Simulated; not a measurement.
# TiSi20C20Cl4 at 4 levels of theory: results, times and hardware

The system is a slab of composition TiSi20C20Cl4. A run at the HSE06-D3(BJ) level (45 atoms, 3×2×1 k mesh) needed 13 s, on one NVIDIA H100 GPU and 4 threads of an AMD EPYC 7R13 (Zen 3). Every run below took under a minute.

Cell: 45 atoms, edges of 6.166, 8.720 and 21.666 Å, angles of 90°. Single points, run with an electronic-structure code. Settings: a 3×2×1 k mesh; no spin polarisation. Hardware for each run: one NVIDIA H100 GPU and 4 threads of an AMD EPYC 7R13 (Zen 3).

| Method | Basis | Gap (eV) | Largest force (eV/Å) | Wall time | Notes |
| --- | --- | --- | --- | --- | --- |
| LDA | PAW, 420 eV | 0.04 | 3.536 | 1.9 s | also forces |
| PBE | PAW, 420 eV | 0.04 | 3.339 | 2.0 s | also forces |
| r²SCAN | PAW, 500 eV | 0.14 | 3.827 | 3.0 s | also forces |
| HSE06-D3(BJ) | PAW, 420 eV | 0.61 | – | 13 s |  |

No ratio to PBE is drawn for r²SCAN or HSE06-D3(BJ), since the runs differ in settings. From PBE to HSE06-D3(BJ) the gap goes from 0.04 to 0.61 eV. The forces show that the atoms are well away from equilibrium.

Times are wall-clock times, each measured once on a host shared with other jobs, which makes it rough. Other jobs may have used the GPU too. The program was a development build of December 2026, and later builds may differ in speed. Gaps lie between the cell's highest filled and lowest empty level on the k mesh. Results belong to these settings; their convergence is not shown here.
